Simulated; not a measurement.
# What HF and r²SCAN cost for C4H6ClGeN

C4H6ClGeN (SMILES Clc1c[c]([GeH3])c[nH]1) has 13 atoms, and is taken here as neutral and with spin multiplicity 1. A run at the r²SCAN-D4/def2-SVP level (150 basis functions) took 3.6 s, on 2 threads of an Arm Neoverse V2.

Neighbour distances include: Ge–C 1.93 Å, C–Cl 1.71 Å, C–N 1.36 Å, C–C 1.36 to 1.42 Å. Single points, run with an electronic-structure code. Each run used 2 threads of an Arm Neoverse V2.

| Method | Basis | Energy (hartree) | HOMO–LUMO gap (eV) | Wall time | Notes |
| --- | --- | --- | --- | --- | --- |
| r²SCAN-D4 | def2-SVP (150 functions) | −2747.25767 | 5.27 | 3.6 s | no search from other starts |
| HF | STO-3G (58 functions) | −2713.17878 | – | 0.44 s |  |

No cost ratio is given, since the runs differ in settings.

The r²SCAN-D4/def2-SVP run was launched with `dft run input.yaml --threads 2 --pin off --max-ram 5220MiB --events-out events.jsonl --progress --plain --runs-dir runs`.

Times are wall-clock times, each measured once on a shared host, where other jobs can slow it. The times of the program are those of a development build of December 2026. Unless noted, its times include a search for a lower state from other starts. Results belong to these settings; their convergence is not shown here.
